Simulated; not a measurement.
# How long does r²SCAN take for AuGa2?

The system is a crystal of composition AuGa2. A relaxation of cell and atoms at the r²SCAN level (6 atoms, 8×8×8 k mesh) took 6.2 min, on 1 thread of an Arm Neoverse V2. Every run below took under ten minutes.

Starting cell: 6 atoms, space group I4/mcm, edges of 5.490 Å, angles of 103.2°, 103.2° and 122.9°, 20.34 Å³ per atom. Relaxation of cell and atoms, run with an electronic-structure code. Settings: plane waves to 500 eV with PAW; an 8×8×8 k mesh; no spin polarisation. r²SCAN took 6.2 min on 1 thread of an Arm Neoverse V2. Result: relaxed volume 17.87 Å³/atom, no gap.

Starting cell: 6 atoms, space group I4/mcm, edges of 5.392 Å, angles of 103.4°, 103.4° and 122.5°, 19.32 Å³ per atom. Relaxation of cell and atoms, run with an electronic-structure code. Settings: plane waves to 420 eV with PAW; a 10×10×10 k mesh; no spin polarisation. PBEsol took 4.4 min on 1 thread of an Arm Neoverse V2. Result: relaxed volume 17.57 Å³/atom, no gap.

The r²SCAN run was launched with `dft run input.yaml --threads 1 --pin off --max-ram 2560MiB --backend cpu --events-out ev --progress --plain --runs-dir out`.

Times are wall-clock times, each measured once on a host shared with other jobs, which makes it rough. The times of the program are those of a development build of December 2026. The results hold for the settings shown, and need not be converged.
